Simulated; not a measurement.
# MoSi2 at 11 levels of theory: results, times and hardware

MoSi2 has 3 atoms, and is taken here as neutral and with spin multiplicity 3, which need not be its ground state. A run at the CCSD(T)/def2-TZVPP level (140 basis functions) finished in 15 s, on 4 threads of an Arm Neoverse V1, building on an earlier run. Every run below took under a minute.

Neighbour distances: Mo–Si 2.29 Å, Si–Si 2.31 Å. Single points, run with an electronic-structure code. Settings: unrestricted; no search from other starts. Each run used 4 threads of an Arm Neoverse V1.

| Method | Basis | Energy (hartree) | Correlation energy (hartree) | Wall time | Notes |
| --- | --- | --- | --- | --- | --- |
| PBE-D4 | def2-TZVP (114 functions) | −646.86046 | – | 1.9 s | core potential; started from an earlier run |
| B97M-V | def2-TZVP (114 functions) | −646.95932 | – | 7.0 s | core potential; started from an earlier run |
| r²SCAN-D4 | def2-TZVP (114 functions) | −647.08953 | – | 4.5 s | core potential; started from an earlier run |
| HF | STO-3G (45 functions) | −4506.99254 | – | 0.85 s |  |
| B3LYP-D4 | def2-TZVP (114 functions) | −647.16646 | – | 2.6 s | core potential; started from an earlier run |
| LC-ωPBE | def2-TZVP (114 functions) | −646.86791 | – | 6.0 s | core potential; started from an earlier run |
| ωB97X-V | def2-TZVP (114 functions) | −646.92553 | – | 20 s | core potential; started from an earlier run |
| PBE-QIDH | def2-TZVP (114 functions) | −646.56765 | – | 5.5 s | 10 frozen orbitals; core potential; started from an earlier run |
| MP2 | def2-TZVP (114 functions) | −645.87150 | −0.56402 | 1.9 s | 10 frozen orbitals; core potential; started from an earlier run |
| RPA@PBE | def2-TZVP (114 functions) | −646.16776 | −0.93706 | 2.8 s | 10 frozen orbitals; core potential; started from an earlier run |
| CCSD(T) | def2-TZVPP (140 functions) | −646.03374 | −0.72546 | 15 s | 10 frozen orbitals; core potential; started from an earlier run |

No ratio to PBE-D4/def2-TZVP is drawn for the higher levels, because of different settings or a start from an earlier run. ⟨S²⟩ of the unrestricted determinant reaches 3.97, against 2.00 for a pure spin state. The T1 diagnostic reaches 0.086, so coupled cluster is less dependable here than usual.

The CCSD(T)/def2-TZVPP run was launched with `dft run in.yaml --threads 4 --pin off --events-out ev --progress --plain --max-ram 3916MiB`.

Each time is the wall time of a single run on a shared host, where other jobs can slow it. The times of the program are those of a development build of December 2026. Results belong to these settings; their convergence is not shown here.
